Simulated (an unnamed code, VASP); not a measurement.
# Timings for SnI2: PBE and r²SCAN

The system is a crystal of composition SnI2. A run at the r²SCAN level (6 atoms, 6×6×6 k mesh) took 31 s in the unnamed code, on 2 threads of an Arm Neoverse V2.

Cell: 6 atoms, space group I4_1/amd, edges of 7.890 Å, angles of 132.7°, 132.7° and 69.2°, 43.45 Å³ per atom. Single points with forces, stress and bands on a path, run with the unnamed code. Settings: a 6×6×6 k mesh; no spin polarisation. Each run used 2 threads of an Arm Neoverse V2.

| Method | Basis | Gap (eV) | Pressure (GPa) | Largest force (eV/Å) | Wall time |
| --- | --- | --- | --- | --- | --- |
| PBE | PAW, 420 eV | 1.23 | 0.6 | 0.012 | 16 s |
| r²SCAN | PAW, 500 eV | 1.39 | 0.0 | 0.003 | 31 s |

No cost ratio is given, since the runs differ in settings.

Starting cell: 6 atoms, space group I4_1/amd, edges of 7.710 Å, angles of 132.2°, 132.2° and 69.9°, 41.10 Å³ per atom. Relaxation of cell and atoms, run with VASP 6.6.1. Settings: plane waves to 550 eV with PAW (I, Sn_d); a 6×6×6 k mesh; no spin polarisation; r²SCAN+rVV10. Result: relaxed volume 41.47 Å³/atom, gap 1.29 eV.

r²SCAN+rVV10 includes a first relaxation with PBE.

The r²SCAN run was launched with `dft run input.yaml --threads 2 --pin off --max-ram 3686MiB --backend cpu --events-out ev --progress --plain --runs-dir out`.

Times are wall-clock times, each measured once on a shared host, where other jobs can slow it. The times of the unnamed code are those of a development build of December 2026. Gaps are read on the k mesh, which can miss the band edges. Results belong to these settings; their convergence is not shown here.
